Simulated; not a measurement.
# The cost of calculations on GeH4BrCl

GeH4BrCl has 7 atoms, and is taken here as neutral and with spin multiplicity 1. A geometry optimisation at the PBE0-D4/def2-SVP level (102 basis functions) finished in 40 s, on 2 threads of an Arm Neoverse V1. Every run below took under a minute.

Neighbour distances at the start: Ge–Br 2.37 Å, Ge–Cl 2.15 Å, Ge–H 1.53 Å, H–H 0.72 Å. No bond of normal length joins GeH2BrCl and H2, which come within 1.92 Å. Geometry optimisation, run with an electronic-structure code. Settings: def2-SVP (102 functions). PBE0-D4 took 40 s on 2 threads of an Arm Neoverse V1. Result: energy −5112.37938 hartree, dipole 1.84 D.

Neighbour distances at the start: Ge–Br 2.39 Å, Ge–Cl 2.18 Å, Ge–H 1.54 to 1.55 Å, H–H 0.72 Å. No bond of normal length joins GeH2BrCl and H2, which come within 2.49 Å. Geometry optimisation, run with an electronic-structure code. Settings: def2-SVP (102 functions). BLYP-D4 took 43 s on 2 threads of an Arm Neoverse V1. Result: energy −5113.15859 hartree, dipole 1.80 D.

The PBE0-D4 run was launched with `dft run input.yaml --threads 2 --pin off --max-ram 3072MiB --backend cpu --events-out ev --progress --plain --runs-dir out`.

Each time is the wall time of a single run on a shared host, where other jobs can slow it. The program was a development build of December 2026, and later builds may differ in speed. Unless noted, its times include a search for a lower state from other starts. The results hold for the settings shown, and need not be converged.
